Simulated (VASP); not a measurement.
# The cost of calculations on Sc2AsSe

The system is a crystal of composition Sc2AsSe. A run at the r²SCAN level (4 atoms, 16×16×16 k mesh) needed 82 min in VASP, with 1 MPI rank on an AMD EPYC (Zen 5).

Cell: 4 atoms, space group I4/mmm, edges of 6.134 Å, angles of 139°, 139° and 59.3°, 24.55 Å³ per atom. Single points with forces and stress, computed with VASP 6.6.1. Settings: a 16×16×16 k mesh; no spin polarisation.

| Method | Basis | Gap (eV) | Pressure (GPa) | Largest force (eV/Å) | Wall time | Hardware |
| --- | --- | --- | --- | --- | --- | --- |
| PBE | PAW (As, Sc_sv, Se), 520 eV | none | 0.1 | 0.017 | 19 min | 1 MPI rank, Intel Xeon Platinum 8259CL (Cascade Lake) |
| r²SCAN | PAW (As, Sc_sv, Se), 550 eV | none | −0.2 | 0.062 | 82 min | 1 MPI rank, AMD EPYC (Zen 5) |

No ratio is drawn from the two times, since the runs differ in hardware and settings. The time of r²SCAN includes a first step with PBE, which took 17 min.

Each step of the r²SCAN run was launched with `mpirun -np 1 vasp_std > vasp.out`.

Times are wall-clock times, each measured once on a host shared with other jobs, which makes it rough. The results hold for the settings shown, and need not be converged.
